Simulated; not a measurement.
# How long does r²SCAN take for CdTe3?

The system is a crystal of composition CdTe3. A run at the r²SCAN level (4 atoms, 8×8×8 k mesh) finished in 7.8 s, on 1 thread of an Intel Xeon 6975P-C (Granite Rapids).

Cell: 4 atoms, space group Im-3m, edges of 5.426 Å, angles of 109.5°, 30.74 Å³ per atom. Single points with forces and stress, run with an electronic-structure code. Settings: an 8×8×8 k mesh; no spin polarisation. Each one ran with 1 thread of an Intel Xeon 6975P-C (Granite Rapids).

| Method | Basis | Gap (eV) | Pressure (GPa) | Wall time | Notes |
| --- | --- | --- | --- | --- | --- |
| PBE | PAW, 420 eV | none | 0.0 | 28 s | also bands on a path, DOS, Bader charges, populations and fields on a grid |
| r²SCAN | PAW, 500 eV | none | −0.9 | 7.8 s |  |

No cost ratio is given, since the runs differ in settings.

The r²SCAN run was launched with `dft run input.yaml --threads 1 --pin off --max-ram 2560MiB --backend cpu --events-out ev --progress --plain --runs-dir out`.

Times are wall-clock times, each measured once on a host shared with other jobs, which makes it rough. The times of the program are those of a development build of December 2026. Results belong to these settings; their convergence is not shown here.
